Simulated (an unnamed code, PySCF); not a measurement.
# The cost of calculations on C3H5FO2

C3H5FO2 (SMILES CC(=O)OCF) has 11 atoms, and is taken here as neutral and with spin multiplicity 1. A run at the CCSD(T)/def2-SVP level (109 basis functions) needed 13 s in the unnamed code, on 2 threads of an Intel Xeon.

Neighbour distances: C–F 1.36 Å, C–O 1.20 to 1.40 Å, C–C 1.50 Å, C–H 1.10 Å. Single points, run with the unnamed code. Hardware for each run: 2 threads of an Intel Xeon.
- MP2 (def2-TZVPP, 256 functions; 6 frozen orbitals): 7.2 s; energy −367.05333 hartree, correlation energy −1.20511 hartree
- CCSD(T) (def2-SVP, 109 functions; 6 frozen orbitals): 13 s; energy −366.42373 hartree, correlation energy −1.01487 hartree

No cost ratio is given, since the runs differ in settings.

Another geometry was used too. Neighbour distances: C–F 1.35 Å, C–O 1.20 to 1.40 Å, C–C 1.50 Å, C–H 1.09 to 1.10 Å. TDDFT calculation with polarisability, run with PySCF 2.14.0 (with in-house routines). Settings: def2-SVPD (169 functions); density fitting; PBE0 (6 singlets and 2 triplets). Result: lowest singlet excitation 5.94 eV, HOMO–LUMO gap 8.33 eV.

Another geometry was used too. Neighbour distances: C–F 1.36 Å, C–O 1.20 to 1.39 Å, C–C 1.50 Å, C–H 1.09 to 1.10 Å. Single point, computed with the unnamed code. Settings: def2-SVP (109 functions); no search from other starts. r²SCAN-D4 took 1.6 s on 2 threads of an Intel Xeon. Result: energy −367.16340 hartree.

The CCSD(T)/def2-SVP run was launched with `dft run input.yaml --threads 2 --pin off --max-ram 4350MiB --events-out events.jsonl --progress --plain --runs-dir runs`.

Each time is the wall time of a single run on a shared host, where other jobs can slow it. The times of the unnamed code are those of a development build of December 2026. Unless noted, its times include a search for a lower state from other starts. Results belong to these settings; their convergence is not shown here.
